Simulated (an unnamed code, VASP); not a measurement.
# BeBr2: results and run times by method

The system is a crystal of composition BeBr2. A run at the G₀W₀@PBE level (3 atoms, 4×4×4 k mesh) needed 5.5 min in the unnamed code, on 2 threads of an Arm Neoverse V1.

Cell: 3 atoms, space group R-3m, edges of 6.436 Å, angles of 31.4°, 21.44 Å³ per atom. Single points, computed with the unnamed code. Settings: no spin polarisation.

| Method | Basis | k mesh | Gap (eV) | Pressure (GPa) | Largest force (eV/Å) | Wall time | Hardware | Notes |
| --- | --- | --- | --- | --- | --- | --- | --- | --- |
| PBE | PAW, 420 eV | 8×8×8 | 3.96 | 1.3 | 0.054 | 2.0 s | 2 threads, Arm Neoverse V1 | also forces, stress and bands on a path |
| r²SCAN | PAW, 500 eV | 8×8×8 | 4.50 | 0.8 | 0.033 | 5.3 s | 2 threads, Arm Neoverse V1 | also forces, stress and bands on a path |
| HSE06 | PAW, 420 eV | 4×4×4 | 5.16 | 0.4 | 0.211 | 14 s | 4 threads, Arm Neoverse N1 | also forces and stress |
| HSE06 | PAW, 420 eV | 6×6×6 | 5.04 | 0.1 | 0.198 | 47 s | 4 threads, Arm Neoverse V2 | also forces, stress and bands on a path |
| PBE0 | PAW, 420 eV | 6×6×6 | 5.76 | 0.2 | 0.186 | 82 s | 2 threads, Arm Neoverse V2 | also forces, stress, bands on a path and fields on a grid |
| G₀W₀@HSE06 | PAW, 420 eV | 4×4×4 | 6.23 | – | – | 3.3 min | 2 threads, Arm Neoverse V1 | 241 empty bands; screening to 140 eV; contour deformation |
| G₀W₀@LDA | PAW, 420 eV | 4×4×4 | 5.66 | – | – | 98 s | 2 threads, Arm Neoverse V1 | 241 empty bands; screening to 140 eV; contour deformation |
| G₀W₀@PBE | PAW, 420 eV | 4×4×4 | 5.85 | – | – | 5.5 min | 2 threads, Arm Neoverse V1 | 444 empty bands; screening to 210 eV; contour deformation |

No ratio to PBE is drawn for the higher levels, since the runs differ in hardware or settings. The 6.23 eV of G₀W₀@HSE06 is a quasiparticle gap; its starting point has 5.16 eV.

The cell is the same as above. Single points, run with VASP 6.6.1. Settings: no spin polarisation.

| Method | Basis | k mesh | Gap (eV) | Pressure (GPa) | Largest force (eV/Å) | Hardware | Notes |
| --- | --- | --- | --- | --- | --- | --- | --- |
| PBE | PAW (Be, Br), 520 eV | 6×6×6 | 3.97 | 1.3 | 0.052 | 1 MPI rank, AMD EPYC 9R45 (Zen 5) | also forces and stress |
| r²SCAN | PAW (Be, Br), 520 eV | 6×6×6 | 4.52 | 0.8 | 0.040 | 1 MPI rank, AMD EPYC 9R45 (Zen 5) | also forces, stress and fields on a grid |
| PBE0 | PAW (Be, Br), 520 eV | 6×6×6 | 5.78 | 0.1 | 0.191 | 4 MPI ranks, Intel Xeon Platinum 8559C (Emerald Rapids) | also forces and stress |
| G₀W₀@PBE | PAW (Be_GW, Br_GW), 500 eV | 4×4×4 | 5.77 | – | – | 1 MPI rank, Intel Xeon 6975P-C (Granite Rapids) | 249 bands; screening to 140 eV; PRECFOCK = Fast |

From PBE to PBE0 the gap goes from 3.97 to 5.78 eV. The 5.77 eV of G₀W₀@PBE is a quasiparticle gap; its starting point has 4.08 eV.

Starting cell: 3 atoms, space group R-3m, edges of 6.762 Å, angles of 29.6°, 22.29 Å³ per atom. Relaxation of cell and atoms, computed with the unnamed code. Further output: fields on a grid. Settings: plane waves to 500 eV with PAW; an 8×8×8 k mesh; no spin polarisation. r²SCAN+rVV10 took 37 s on 2 threads of an Arm Neoverse V2. Result: relaxed volume 21.43 Å³/atom, gap 4.46 eV.

The G₀W₀@PBE (unnamed code) run was launched with `dft run input.yaml --threads 2 --pin off --max-ram 3686MiB --backend cpu --events-out ev --progress --plain --runs-dir out`.

Times are wall-clock times, each measured once on a host shared with other jobs, which makes it rough. The unnamed code was a development build of December 2026, and later builds may differ in speed. Gaps are read on the k mesh, which can miss the band edges. Results belong to these settings; their convergence is not shown here.
